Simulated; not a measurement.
Ga3N3H12 at 3 levels of theory: results, times and hardware

Ga3N3H12 has 18 atoms, and is taken here with a charge of +1 and with spin multiplicity 2. A run at the PBE0-D4/def2-TZVP level (309 basis functions) finished in 3.5 s, on one NVIDIA H100 GPU and 2 threads of an AMD EPYC 7R13 (Zen 3). Every run below took under ten seconds.

Neighbour distances: Ga–N 2.02 Å, Ga–H 1.58 Å, N–H 1.02 Å. Single points, computed with an electronic-structure code. Settings: def2-TZVP (309 functions); unrestricted; no search from other starts. Each run used one NVIDIA H100 GPU and 2 threads of an AMD EPYC 7R13 (Zen 3).

Method   Energy (hartree)  Wall time  Notes
PBE-D4   −5944.83104       3.1 s      started from an earlier run
PBE0-D4  −5944.95025       3.5 s
ωB97M-V  −5945.46730       8.5 s      started from an earlier run

No ratio to PBE-D4 is drawn for PBE0-D4 or ωB97M-V, because of different settings or a start from an earlier run.

The PBE0-D4 run was launched with:
    dft run in.yaml --threads 2 --pin off --events-out ev --progress --plain --max-ram 22528MiB --backend cuda --devices 0, --max-vram 18GiB

Times are wall-clock times, each measured once on a host shared with other jobs, which makes it rough. Other jobs may have used the GPU too. The times of the program are those of a development build of December 2026. The results hold for the settings shown, and need not be converged.
